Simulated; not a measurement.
# What HF and r²SCAN cost for CH6NOSb

CH6NOSb (SMILES C[NH2+][Sb-][OH]) has 10 atoms, and is taken here as neutral and with spin multiplicity 1. A run at the r²SCAN-D4/def2-SVP level (98 basis functions) took 1.2 s, on 2 threads of an Intel Xeon 6975P-C (Granite Rapids).

Neighbour distances include: Sb–O 2.09 Å, Sb–N 2.37 Å, C–N 1.44 Å, O–H 0.95 Å. Single points, run with an electronic-structure code. Each run used 2 threads of an Intel Xeon 6975P-C (Granite Rapids).

| Method | Basis | Energy (hartree) | HOMO–LUMO gap (eV) | Wall time | Notes |
| --- | --- | --- | --- | --- | --- |
| r²SCAN-D4 | def2-SVP (98 functions) | −411.76654 | 0.79 | 1.2 s | no search from other starts; core potential |
| HF | STO-3G (48 functions) | −6419.76399 | – | 0.36 s |  |

No ratio is drawn from the two times, since the runs differ in settings.

The r²SCAN-D4/def2-SVP run was launched with `dft run input.yaml --threads 2 --pin off --max-ram 4350MiB --events-out events.jsonl --progress --plain --runs-dir runs`.

Times are wall-clock times, each measured once on a shared host, where other jobs can slow it. The times of the program are those of a development build of December 2026. Unless noted, its times include a search for a lower state from other starts. Results belong to these settings; their convergence is not shown here.
